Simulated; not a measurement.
# How long does CCSD(T) take for AgGeH4SO?

AgGeH4SO (SMILES [OH2+][GeH]([SH])[Ag]) has 8 atoms, and is taken here with a charge of +1 and with spin multiplicity 1. A run at the CCSD(T)/def2-SVP level (115 basis functions) needed 23 s, on 2 threads of an Arm Neoverse V2. Every run below took under a minute.

Neighbour distances include: Ag–Ge 2.48 Å, Ge–S 2.21 Å, Ge–O 2.14 Å, Ge–H 1.55 Å. Single points, run with an electronic-structure code. Settings: core potential. Hardware for each run: 2 threads of an Arm Neoverse V2.

| Method | Basis | Energy (hartree) | Correlation energy (hartree) | HOMO–LUMO gap (eV) | Wall time | Notes |
| --- | --- | --- | --- | --- | --- | --- |
| PBE0 | def2-TZVPD (216 functions) | −2699.19398 | – | 5.05 | 9.6 s | also forces |
| MP2 | def2-TZVPP (233 functions) | −2697.43529 | −1.33529 | – | 6.0 s | 15 frozen orbitals |
| CCSD(T) | def2-SVP (115 functions) | −2696.48141 | −0.91438 | – | 23 s | 15 frozen orbitals |

No ratio to PBE0/def2-TZVPD is drawn for MP2/def2-TZVPP or CCSD(T)/def2-SVP, since the runs differ in settings.

Another geometry was used too. Neighbour distances include: Ag–Ge 2.52 Å, Ge–S 2.18 Å, Ge–O 2.32 Å, Ge–H 1.54 Å. Single point, computed with an electronic-structure code. Settings: def2-SVP (115 functions); no search from other starts; core potential. r²SCAN-D4 took 2.6 s on 2 threads of an Arm Neoverse V2. Result: energy −2699.12266 hartree.

The CCSD(T)/def2-SVP run was launched with `dft run input.yaml --threads 2 --pin off --max-ram 4350MiB --events-out events.jsonl --progress --plain --runs-dir runs`.

Each time is the wall time of a single run on a shared host, where other jobs can slow it. The program was a development build of December 2026, and later builds may differ in speed. Unless noted, its times include a search for a lower state from other starts. The results hold for the settings shown, and need not be converged.
